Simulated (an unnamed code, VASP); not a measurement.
What PBE cost for KSbO3

The system is a crystal of composition KSbO3.

Cell: 10 atoms, space group R-3, edges of 6.851 Å, angles of 46.4°, 15.39 Å³ per atom. Single points with forces and stress, run with the unnamed code. Settings: a 6×6×6 k mesh; no spin polarisation. Each one ran with 2 threads of an Arm Neoverse V2.

Method  Basis        Gap (eV)  Pressure (GPa)  Largest force (eV/Å)  Wall time  Notes
PBE     PAW, 420 eV  3.04      5.2             0.542                 11 s       also bands on a path
r²SCAN  PAW, 500 eV  3.60      0.0             0.001                 21 s

No ratio is drawn from the two times, since the runs differ in settings.

Another cell: 10 atoms, space group R-3, edges of 5.614, 5.614 and 6.491 Å, angles of 115.6°, 115.6° and 60°, 15.35 Å³ per atom. Single point with forces and stress, computed with VASP 6.6.1. Settings: plane waves to 520 eV with PAW (K_sv, O, Sb); a 2×2×2 k mesh; no spin polarisation; PBE0 (PRECFOCK = Fast). Result: gap 4.44 eV, pressure −10.6 GPa, largest force 2.679 eV/Å.

The forces show that the atoms are well away from equilibrium.

Starting cell: 10 atoms, space group R-3, edges of 6.832 Å, angles of 46.7°, 15.43 Å³ per atom. Relaxation of cell and atoms, computed with the unnamed code. Settings: plane waves to 500 eV with PAW; a 6×6×6 k mesh; no spin polarisation. r²SCAN+rVV10 took 34 s on 4 threads of an Intel Xeon 6975P-C (Granite Rapids). Result: relaxed volume 15.17 Å³/atom, gap 3.63 eV.

Each step of the PBE0 run was launched with:
    mpirun -np 1 vasp_std > vasp.out

Times are wall-clock times, each measured once on a shared host, where other jobs can slow it. The unnamed code was a development build of December 2026, and later builds may differ in speed. Gaps are read on the k mesh, which can miss the band edges. Results belong to these settings; their convergence is not shown here.
